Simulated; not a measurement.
HfCl2 at 9 levels of theory: results, times and hardware

HfCl2 has 3 atoms, and is taken here with a charge of +1 and with spin multiplicity 4, which need not be its ground state. A run at the RPA@PBE/def2-SVP level (68 basis functions) finished in 1.8 min, on 1 thread of an AMD EPYC 7R13 (Zen 3).

Neighbour distances: Hf–Cl 2.36 Å. Single points, computed with an electronic-structure code. Settings: def2-SVP (68 functions); unrestricted; core potential. Each one ran with 1 thread of an AMD EPYC 7R13 (Zen 3).

Method   Energy (hartree)  Correlation energy (hartree)  Wall time  Notes
LDA      −964.67880        –                             13 s
PBE      −967.43186        –                             30 s
r²SCAN   −967.75376        –                             81 s       also forces
HF       −965.90297        –                             7.0 s
B3LYP    −967.82750        –                             44 s
PBE0     −967.46318        –                             34 s       also forces
ωB97M-V  −967.63918        –                             4.8 min    also forces
B2PLYP   −967.31139        –                             76 s       14 frozen orbitals
RPA@PBE  −966.41854        −0.57587                      1.8 min    14 frozen orbitals

No ratio to PBE is drawn for the higher levels, because of different settings or searches for a lower state.

The RPA@PBE run was launched with:
    dft run in.yaml --threads 1 --pin off --events-out ev --progress --plain --max-ram 3968MiB --backend cpu

Times are wall-clock times, each measured once on a host shared with other jobs, which makes it rough. The times of the program are those of a development build of December 2026. Unless noted, its times include a search for a lower state from other starts. The results hold for the settings shown, and need not be converged.
